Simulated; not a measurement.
Ni16CuSi16: results and run times by method

The system is a supercell of composition Ni16CuSi16. A run at the r²SCAN level (33 atoms, 3×2×3 k mesh) needed 40 s, on one NVIDIA H100 GPU and 2 threads of an AMD EPYC 7R13 (Zen 3). Every run below took under a minute.

Cell: 33 atoms, edges of 8.324 Å, angles of 103.8°, 131.8° and 95.5°, 11.85 Å³ per atom. Single points with forces, run with an electronic-structure code. Settings: a 3×2×3 k mesh; no spin polarisation. Hardware for each run: one NVIDIA H100 GPU and 2 threads of an AMD EPYC 7R13 (Zen 3).

Method  Basis                         Gap (eV)  Largest force (eV/Å)  Wall time
LDA     PAW (an earlier set), 420 eV  none      0.227                 38 s
PBEsol  PAW (an earlier set), 420 eV  none      0.118                 36 s
r²SCAN  PAW (an earlier set), 500 eV  none      0.179                 40 s

No ratio to LDA is drawn for r²SCAN, since the runs differ in settings.

Times are wall-clock times, each measured once on a host shared with other jobs, which makes it rough. Other jobs may have used the GPU too. The program was a development build of December 2026, and later builds may differ in speed. Results belong to these settings; their convergence is not shown here.
